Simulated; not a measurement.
# Timings for HfH4O2Cl4: PBE, CCSD(T) and more

HfH4O2Cl4 has 11 atoms, and is taken here as neutral and with spin multiplicity 1. A run at the CCSD(T)/def2-TZVPP level (342 basis functions) finished in 13 s, on one NVIDIA H100 GPU and 4 threads of an AMD EPYC 7R13 (Zen 3).

Neighbour distances: Hf–Cl 2.35 to 2.38 Å, Hf–O 1.93 to 2.34 Å, Cl–H 1.30 Å, O–H 0.96 to 0.97 Å. No bond of normal length joins HfH3O2Cl3 and HCl, which come within 2.33 Å. The geometry need not be a minimum. Single points, computed with an electronic-structure code. Settings: core potential. Hardware for each run: one NVIDIA H100 GPU and 4 threads of an AMD EPYC 7R13 (Zen 3).

| Method | Basis | Energy (hartree) | Correlation energy (hartree) | HOMO–LUMO gap (eV) | Wall time | Notes |
| --- | --- | --- | --- | --- | --- | --- |
| BLYP-D4 | def2-TZVPP (342 functions) | −2042.12083 | – | – | 3.9 s |  |
| PBE-D4 | def2-TZVPP (342 functions) | −2041.27787 | – | – | 3.6 s |  |
| B97M-V | def2-TZVPP (342 functions) | −2041.65469 | – | – | 6.0 s |  |
| r²SCAN-D4 | def2-TZVPP (342 functions) | −2042.00110 | – | – | 3.0 s |  |
| B3LYP-D4 | def2-TZVPP (342 functions) | −2042.26002 | – | – | 2.5 s |  |
| PBE0-D4 | def2-TZVPP (342 functions) | −2041.39190 | – | 7.48 | 4.2 s |  |
| ωB97M-V | def2-TZVPP (342 functions) | −2041.94797 | – | – | 7.0 s |  |
| B2PLYP | def2-TZVPP (342 functions) | −2041.44747 | – | – | 5.5 s | 22 frozen orbitals |
| MP2 | def2-QZVPP (595 functions) | −2039.85105 | −1.76921 | – | 4.3 s | 22 frozen orbitals |
| RPA@PBE | def2-TZVPP (342 functions) | −2040.42847 | −2.50684 | – | 7.0 s | 22 frozen orbitals |
| CCSD(T) | def2-TZVPP (342 functions) | −2039.75276 | −1.72910 | – | 13 s | 22 frozen orbitals |

No ratio to PBE-D4/def2-TZVPP is drawn for the higher levels, because of different settings or a GPU on a shared host.

The CCSD(T)/def2-TZVPP run was launched with `dft run in.yaml --threads 4 --pin off --events-out ev --progress --plain --max-ram 66560MiB --backend cuda --devices 0, --max-vram 37GiB`.

Each time is the wall time of a single run on a host shared with other jobs, which makes it rough. Other jobs may have used the GPU too. The times of the program are those of a development build of December 2026. Unless noted, its times include a search for a lower state from other starts. The results hold for the settings shown, and need not be converged.
